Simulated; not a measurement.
C4H7NO: results and run times by method

C4H7NO has 13 atoms, and is taken here with a charge of +1 and with spin multiplicity 2. A run at the r²SCAN+rVV10/6-31G level (68 basis functions) finished in 7.0 s, on 4 threads of an Arm Neoverse V2. Every run below took under ten seconds.

Neighbour distances: C–O 1.74 to 1.76 Å, C–N 1.60 Å, C–C 1.87 Å. No bond of normal length joins its 9 pieces, which come within 1.36 Å. The geometry need not be a minimum. Single point, computed with an electronic-structure code. Settings: def2-SVP (119 functions); restricted open-shell. PBEsol took 8.0 s on 4 threads of an Arm Neoverse V2. Result: energy −284.07788 hartree.

Another geometry was used too. Neighbour distances: C–O 1.05 to 1.54 Å, C–N 1.27 to 1.41 Å, C–C 1.52 to 1.75 Å, C–H 0.68 to 1.29 Å. The geometry need not be a minimum. Single point with forces, computed with an electronic-structure code. Settings: 6-31G (68 functions); unrestricted. r²SCAN+rVV10 took 7.0 s on 4 threads of an Arm Neoverse V2. Result: energy −285.07148 hartree.

The r²SCAN+rVV10/6-31G run was launched with:
    dft run in.yaml --threads 4 --pin off --events-out ev --progress --plain --max-ram 10444MiB

Times are wall-clock times, each measured once on a shared host, where other jobs can slow it. The program was a development build of December 2026, and later builds may differ in speed. Unless noted, its times include a search for a lower state from other starts. Results belong to these settings; their convergence is not shown here.
